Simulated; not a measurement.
# The cost of calculations on AlSiAsH4

AlSiAsH4 (SMILES [AlH2][SiH]=[AsH]) has 7 atoms, and is taken here as neutral and with spin multiplicity 1. A run at the r²SCAN-D4/def2-SVP level (88 basis functions) needed 6.0 s, on 1 thread of an AMD EPYC (Zen 3). Every run below took under ten seconds.

Neighbour distances include: Si–As 2.21 Å, Al–Si 2.41 Å, As–H 1.52 Å, Si–H 1.50 Å. Single points, computed with an electronic-structure code. Each one ran with 1 thread of an AMD EPYC (Zen 3).

| Method | Basis | Energy (hartree) | HOMO–LUMO gap (eV) | Wall time | Notes |
| --- | --- | --- | --- | --- | --- |
| r²SCAN-D4 | def2-SVP (88 functions) | −2769.65799 | 2.38 | 6.0 s | no search from other starts |
| HF | STO-3G (40 functions) | −2736.16188 | – | 0.78 s |  |

No cost ratio is given, since the runs differ in settings.

The r²SCAN-D4/def2-SVP run was launched with `dft run input.yaml --threads 1 --pin off --max-ram 2610MiB --events-out events.jsonl --progress --plain --runs-dir runs`.

Each time is the wall time of a single run on a shared host, where other jobs can slow it. The times of the program are those of a development build of December 2026. Unless noted, its times include a search for a lower state from other starts. The results hold for the settings shown, and need not be converged.
